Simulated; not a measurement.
# What HF and r²SCAN cost for C3H2AlF

C3H2AlF (SMILES [CH]C#[C][AlH][F]) has 7 atoms, and is taken here as neutral and with spin multiplicity 3, which need not be its ground state. A run at the r²SCAN-D4/def2-SVP level (84 basis functions) finished in 8.7 s, on 1 thread of an AMD EPYC (Zen 3). Every run below took under ten seconds.

Neighbour distances include: Al–F 1.65 Å, Al–C 1.91 Å, C–C 1.25 to 1.30 Å, Al–H 1.52 Å. Single points, computed with an electronic-structure code. Settings: unrestricted. Each run used 1 thread of an AMD EPYC (Zen 3).
- r²SCAN-D4 (def2-SVP, 84 functions; no search from other starts): 8.7 s; energy −457.33701 hartree
- HF (STO-3G, 31 functions): 1.6 s; energy −450.34757 hartree

No cost ratio is given, since the runs differ in settings. ⟨S²⟩ of the unrestricted determinant reaches 2.47, against 2.00 for a pure spin state.

The r²SCAN-D4/def2-SVP run was launched with `dft run input.yaml --threads 1 --pin off --max-ram 2610MiB --events-out events.jsonl --progress --plain --runs-dir runs`.

Times are wall-clock times, each measured once on a host shared with other jobs, which makes it rough. The times of the program are those of a development build of December 2026. Unless noted, its times include a search for a lower state from other starts. The results hold for the settings shown, and need not be converged.
